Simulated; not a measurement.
# Zn7Te6 at 5 levels of theory: results, times and hardware

Zn7Te6 has 13 atoms, and is taken here with a charge of +1 and with spin multiplicity 2. A run at the RPA@PBE/def2-SVP level (373 basis functions) needed 17 s, on one NVIDIA H100 GPU and 2 threads of an AMD EPYC 7R13 (Zen 3), building on an earlier run.

Neighbour distances: Zn–Te 2.46 to 2.81 Å, Zn–Zn 2.69 to 2.95 Å. Single points, run with an electronic-structure code. Settings: unrestricted; no search from other starts; core potential; started from an earlier run. Each one ran with one NVIDIA H100 GPU and 2 threads of an AMD EPYC 7R13 (Zen 3).
- PBE-D4 (def2-SVP, 373 functions): 14 s; energy −14060.52678 hartree
- r²SCAN-D4 (def2-TZVP, 636 functions; density fitting): 15 s; energy −14064.83603 hartree
- PBE0-D4 (def2-SVP, 373 functions): 16 s; energy −14060.83041 hartree
- MP2 (def2-SVP, 373 functions; 87 frozen orbitals): 17 s; energy −14048.01790 hartree, correlation energy −2.80089 hartree
- RPA@PBE (def2-SVP, 373 functions; 87 frozen orbitals): 17 s; energy −14048.68478 hartree, correlation energy −3.68896 hartree

No ratio to PBE-D4/def2-SVP is drawn for the higher levels, because of different settings or a start from an earlier run.

The RPA@PBE/def2-SVP run was launched with `dft run in.yaml --threads 2 --pin off --events-out ev --progress --plain --max-ram 32768MiB --backend cuda --devices 0, --max-vram 18GiB`.

Each time is the wall time of a single run on a shared host, where other jobs can slow it. Other jobs may have used the GPU too. The times of the program are those of a development build of December 2026. The results hold for the settings shown, and need not be converged.
